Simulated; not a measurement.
# CH6Si2Te at 2 levels of theory: results, times and hardware

CH6Si2Te (SMILES [SiH3]C[Si]#[TeH]) has 10 atoms, and is taken here as neutral and with spin multiplicity 1. A run at the r²SCAN-D4/def2-SVP level (106 basis functions) finished in 2.1 s, on 2 threads of an Intel Xeon at 2.7 GHz.

Neighbour distances include: Si–Te 2.52 Å, Si–C 1.90 to 1.93 Å, Te–H 1.66 Å, Si–H 1.47 Å. Single points, computed with an electronic-structure code. Each one ran with 2 threads of an Intel Xeon at 2.7 GHz.

| Method | Basis | Energy (hartree) | Wall time | Notes |
| --- | --- | --- | --- | --- |
| r²SCAN-D4 | def2-SVP (106 functions) | −888.50885 | 2.1 s | no search from other starts; core potential |
| HF | STO-3G (56 functions) | −7159.23471 | 0.74 s |  |

No cost ratio is given, since the runs differ in settings.

The r²SCAN-D4/def2-SVP run was launched with `dft run input.yaml --threads 2 --pin off --max-ram 4350MiB --events-out events.jsonl --progress --plain --runs-dir runs`.

Each time is the wall time of a single run on a host shared with other jobs, which makes it rough. The program was a development build of December 2026, and later builds may differ in speed. Unless noted, its times include a search for a lower state from other starts. Results belong to these settings; their convergence is not shown here.
